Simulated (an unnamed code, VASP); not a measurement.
BaPd2O3: results and run times by method

The system is a crystal of composition BaPd2O3. A relaxation of cell and atoms at the r²SCAN+rVV10 level (6 atoms, 6×6×8 k mesh) took 2.1 min in the unnamed code, on 2 threads of an Arm Neoverse V1.

Starting cell: 6 atoms, space group Cmmm, edges of 6.995, 6.995 and 3.169 Å, angles of 90°, 90° and 139.2°, 16.89 Å³ per atom. Relaxation of cell and atoms, computed with the unnamed code. Further output: fields on a grid. Settings: plane waves to 500 eV with PAW; a 6×6×8 k mesh; no spin polarisation. r²SCAN+rVV10 took 2.1 min on 2 threads of an Arm Neoverse V1. Result: relaxed volume 17.03 Å³/atom, no gap.

The cell is the same as at the start above. Single point with forces, stress and fields on a grid, run with VASP 6.6.1. Settings: plane waves to 600 eV with PAW (Ba_sv, O, Pd); a 6×6×6 k mesh; no spin polarisation; PBEsol. Result: no gap, pressure 0.8 GPa, largest force 0.114 eV/Å.

The r²SCAN+rVV10 run was launched with:
    dft run input.yaml --threads 2 --pin off --max-ram 2211MiB --backend cpu --events-out ev --progress --plain --runs-dir out

Times are wall-clock times, each measured once on a shared host, where other jobs can slow it. The times of the unnamed code are those of a development build of December 2026. The results hold for the settings shown, and need not be converged.
